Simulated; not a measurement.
# How long does PBE0 take for CH8BNO?

CH8BNO has 12 atoms, and is taken here as neutral and with spin multiplicity 1. A geometry optimisation at the PBE0-D4/6-31G* level (76 basis functions) took 66 s, on 1 thread of an Intel Xeon Platinum 8488C (Sapphire Rapids). Every run below took under five minutes.

Neighbour distances at the start include: B–O 1.39 Å, B–N 1.41 Å, B–C 1.58 Å, O–H 0.97 Å. No bond of normal length joins CH6BNO and H2, which come within 2.22 Å. Geometry optimisation, run with an electronic-structure code. Settings: 6-31G* (76 functions). PBE0-D4 took 66 s on 1 thread of an Intel Xeon Platinum 8488C (Sapphire Rapids). Result: energy −197.57723 hartree, dipole 2.78 D.

Neighbour distances at the start include: B–O 1.40 Å, B–N 1.42 Å, B–C 1.59 Å, O–H 0.97 Å. No bond of normal length joins CH6BNO and H2, which come within 2.22 Å. Geometry optimisation, computed with an electronic-structure code. Settings: 6-31G* (76 functions). PBE took 89 s on 1 thread of an Arm Neoverse V1. Result: energy −197.54755 hartree, dipole 2.81 D.

The PBE0-D4 run was launched with `dft run input.yaml --threads 1 --pin off --max-ram 2048MiB --backend cpu --events-out ev --progress --plain --runs-dir out`.

Each time is the wall time of a single run on a host shared with other jobs, which makes it rough. The times of the program are those of a development build of December 2026. Unless noted, its times include a search for a lower state from other starts. The results hold for the settings shown, and need not be converged.
